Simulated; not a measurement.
# IrF3: results and run times by method

The system is a crystal of composition IrF3. A relaxation of cell and atoms at the r²SCAN level (8 atoms, 9×9×9 k mesh) finished in 3.2 min, on 1 thread of an Intel Xeon 6975P-C (Granite Rapids). Every run below took under five minutes.

Starting cell: 8 atoms, space group R-3c, edges of 5.468 Å, angles of 54.9°, 12.74 Å³ per atom. Relaxations of cell and atoms, run with an electronic-structure code. Settings: a 9×9×9 k mesh; no spin polarisation.

| Method | Basis | Relaxed volume (Å³/atom) | Gap (eV) | Wall time | Hardware |
| --- | --- | --- | --- | --- | --- |
| PBE | PAW, 420 eV | 12.83 | 1.02 | 78 s | 1 thread, Arm Neoverse V1 |
| r²SCAN | PAW, 500 eV | 12.09 | 1.67 | 3.2 min | 1 thread, Intel Xeon 6975P-C (Granite Rapids) |

No ratio is drawn from the two times, since the runs differ in hardware and settings.

The r²SCAN run was launched with `dft run input.yaml --threads 1 --pin off --max-ram 2560MiB --backend cpu --events-out ev --progress --plain --runs-dir out`.

Times are wall-clock times, each measured once on a host shared with other jobs, which makes it rough. The program was a development build of December 2026, and later builds may differ in speed. Gaps are read on the k mesh, which can miss the band edges. Results belong to these settings; their convergence is not shown here.
